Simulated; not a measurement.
# Timings for BNH4OClF: r²SCAN and CAM-B3LYP

BNH4OClF has 9 atoms, and is taken here as neutral and with spin multiplicity 1. A geometry optimisation at the CAM-B3LYP/cc-pVDZ level (94 basis functions) finished in 43 s, on 4 threads of an Arm Neoverse V2. Every run below took under a minute.

Neighbour distances at the start include: B–F 1.35 Å, B–O 1.36 Å, B–N 1.40 Å, Cl–H 1.33 Å. No bond of normal length joins BNH3OF and HCl, which come within 2.12 Å. Geometry optimisation, computed with an electronic-structure code. Settings: cc-pVDZ (94 functions). CAM-B3LYP took 43 s on 4 threads of an Arm Neoverse V2. Result: energy −717.38674 hartree, dipole 1.90 D.

Neighbour distances at the start include: B–F 1.34 Å, B–O 1.39 Å, B–N 1.41 Å, Cl–H 1.33 Å. No bond of normal length joins BNH3OF and HCl, which come within 2.21 Å. Geometry optimisation, run with an electronic-structure code. Settings: def2-SVP (94 functions). r²SCAN took 30 s on 2 threads of an Arm Neoverse V2. Result: energy −716.94723 hartree, dipole 4.88 D.

The CAM-B3LYP/cc-pVDZ run was launched with `dft run input.yaml --threads 4 --pin off --max-ram 5120MiB --backend cpu --events-out ev --progress --plain --runs-dir out`.

Times are wall-clock times, each measured once on a shared host, where other jobs can slow it. The program was a development build of December 2026, and later builds may differ in speed. Unless noted, its times include a search for a lower state from other starts. The results hold for the settings shown, and need not be converged.
